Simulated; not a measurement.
What PBE and CCSD(T) cost for CH7NOSSi

CH7NOSSi (SMILES OCN[SiH2]S) has 12 atoms, and is taken here as neutral and with spin multiplicity 1. A run at the CCSD(T)/def2-TZVPP level (275 basis functions) took 3.0 min, on 4 threads of an Arm Neoverse V2. Every run below took under five minutes.

Neighbour distances include: Si–S 2.16 Å, Si–N 1.71 Å, C–O 1.40 Å, C–N 1.44 Å. Single points, run with an electronic-structure code. Each run used 4 threads of an Arm Neoverse V2.

Method     Basis                       Energy (hartree)  Correlation energy (hartree)  HOMO–LUMO gap (eV)  Dipole (D)  Wall time  Notes
PBE-D4     def2-TZVPP (275 functions)  −859.60715        –                             5.07                1.32        2.8 s      also forces
r²SCAN-D4  def2-TZVPP (275 functions)  −859.97983        –                             5.71                1.38        5.5 s      also forces
B3LYP-D4   def2-TZVPP (275 functions)  −860.18281        –                             6.83                1.44        6.0 s      also forces
PBE0-D4    def2-TZVPP (275 functions)  −859.67843        –                             7.33                –           4.1 s
ωB97X-V    def2-TZVPP (275 functions)  −859.96478        –                             11.75               –           9.0 s
B2PLYP     def2-TZVPP (275 functions)  −859.74456        –                             –                   –           6.0 s      13 frozen orbitals
MP2        def2-QZVPP (521 functions)  −858.89543        −0.99994                      –                   –           23 s       13 frozen orbitals
CCSD(T)    def2-TZVPP (275 functions)  −858.88421        −1.01741                      –                   –           3.0 min    13 frozen orbitals

At the same numerical settings on the same kind of machine, r²SCAN-D4/def2-TZVPP took about 2.0 times as long as PBE-D4/def2-TZVPP, and B3LYP-D4/def2-TZVPP about 2.2 times. No ratio to PBE-D4/def2-TZVPP is drawn for the other higher levels, since the runs differ in settings.

The CCSD(T)/def2-TZVPP run was launched with:
    dft run in.yaml --threads 4 --pin off --events-out ev --progress --plain --max-ram 10444MiB

Times are wall-clock times, each measured once on a shared host, where other jobs can slow it. The times of the program are those of a development build of December 2026. Unless noted, its times include a search for a lower state from other starts. Results belong to these settings; their convergence is not shown here.
